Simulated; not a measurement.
How long does CCSD(T) take for C3H12BN3?

C3H12BN3 has 19 atoms, and is taken here with a charge of +1 and with spin multiplicity 2. A run at the CCSD(T)/def2-TZVPP level (385 basis functions) took 5.7 min, on one NVIDIA H100 GPU and 2 threads of an AMD EPYC 7R13 (Zen 3). Every run below took under ten minutes.

Neighbour distances: C–N 1.44 Å, B–N 1.43 Å, N–H 1.00 Å, C–H 1.09 to 1.10 Å. Single points, run with an electronic-structure code. Settings: unrestricted. Each run used one NVIDIA H100 GPU and 2 threads of an AMD EPYC 7R13 (Zen 3).

Method     Basis                       Energy (hartree)  Correlation energy (hartree)  Wall time  Notes
PBE-D4     def2-TZVPP (385 functions)  −310.18925        –                             8.5 s
r²SCAN-D4  def2-TZVPP (385 functions)  −310.40524        –                             22 s
B3LYP-D4   def2-TZVPP (385 functions)  −310.61750        –                             15 s
PBE0-D4    def2-TZVPP (385 functions)  −310.21607        –                             13 s
ωB97M-V    def2-TZVPP (385 functions)  −310.42100        –                             34 s
B2PLYP     def2-TZVPP (385 functions)  −310.30295        –                             33 s       7 frozen orbitals
MP2        def2-QZVPP (759 functions)  −309.88769        −1.29521                      30 s       7 frozen orbitals
CCSD(T)    def2-TZVPP (385 functions)  −309.91602        −1.33841                      5.7 min    7 frozen orbitals

No ratio to PBE-D4/def2-TZVPP is drawn for the higher levels, because of different settings or searches for a lower state.

The CCSD(T)/def2-TZVPP run was launched with:
    dft run in.yaml --threads 2 --pin off --events-out ev --progress --plain --max-ram 32768MiB --backend cuda --devices 0, --max-vram 18GiB

Times are wall-clock times, each measured once on a host shared with other jobs, which makes it rough. Other jobs may have used the GPU too. The times of the program are those of a development build of December 2026. Unless noted, its times include a search for a lower state from other starts. Results belong to these settings; their convergence is not shown here.
